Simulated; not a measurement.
# What PBE and CCSD(T) cost for C5H8

C5H8 has 13 atoms, and is taken here with a charge of +1 and with spin multiplicity 2. A run at the CCSD(T)/cc-pVDZ level (110 basis functions) needed 4.8 min, on 1 thread of an Arm Neoverse V1. Every run below took under five minutes.

Neighbour distances: C–C 1.49 to 1.55 Å, C–H 1.08 to 1.09 Å. Single points, run with an electronic-structure code. Settings: cc-pVDZ (110 functions); unrestricted. Each one ran with 1 thread of an Arm Neoverse V1.

| Method | Energy (hartree) | Correlation energy (hartree) | Wall time | Notes |
| --- | --- | --- | --- | --- |
| PBE | −194.67713 | – | 27 s |  |
| revPBE | −194.89517 | – | 25 s |  |
| r²SCAN | −194.82727 | – | 44 s |  |
| HF | −193.62682 | – | 12 s |  |
| B3LYP | −194.94054 | – | 26 s |  |
| BHLYP | −194.81551 | – | 30 s |  |
| PBE0 | −194.71165 | – | 32 s |  |
| MP2 | −194.27887 | −0.65206 | 11 s | 5 frozen orbitals |
| CCSD(T) | −194.36265 | −0.73583 | 4.8 min | 5 frozen orbitals |

No ratio to PBE is drawn for the higher levels, because of different settings or searches for a lower state. MP2 gives 89 % of the correlation energy of CCSD(T).

The CCSD(T) run was launched with `dft run run.yaml --threads 1 --pin off --max-ram 3480MiB --events-out events.jsonl --progress --plain --runs-dir runs`.

Times are wall-clock times, each measured once on a shared host, where other jobs can slow it. The program was a development build of December 2026, and later builds may differ in speed. Unless noted, its times include a search for a lower state from other starts. The results hold for the settings shown, and need not be converged.
